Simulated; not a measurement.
# What PBE and r²SCAN cost for KLu3F10

The system is a periodic cell of composition KLu3F10. A run at the r²SCAN level (28 atoms, 4×4×4 k mesh) took 1.9 min, on 1 thread of an Arm Neoverse V1. Every run below took under five minutes.

Cell: 28 atoms, space group Fm-3m, edges of 7.927 Å, angles of 60°, 12.58 Å³ per atom. Single points with forces and stress, run with an electronic-structure code. Settings: a 4×4×4 k mesh; no spin polarisation.

| Method | Basis | Gap (eV) | Pressure (GPa) | Largest force (eV/Å) | Wall time | Hardware | Notes |
| --- | --- | --- | --- | --- | --- | --- | --- |
| PBE | PAW, 420 eV | 6.86 | 9.5 | 0.255 | 51 s | 1 thread, Arm Neoverse V2 |  |
| r²SCAN | PAW, 500 eV | 7.21 | 4.7 | 0.215 | 1.9 min | 1 thread, Arm Neoverse V1 | also populations and field gradients |

No cost ratio is given, since the runs differ in hardware and settings.

The r²SCAN run was launched with `dft run input.yaml --threads 1 --pin off --max-ram 2560MiB --backend cpu --events-out ev --progress --plain --runs-dir out`.

Each time is the wall time of a single run on a host shared with other jobs, which makes it rough. The program was a development build of December 2026, and later builds may differ in speed. Gaps are read on the k mesh, which can miss the band edges. The results hold for the settings shown, and need not be converged.
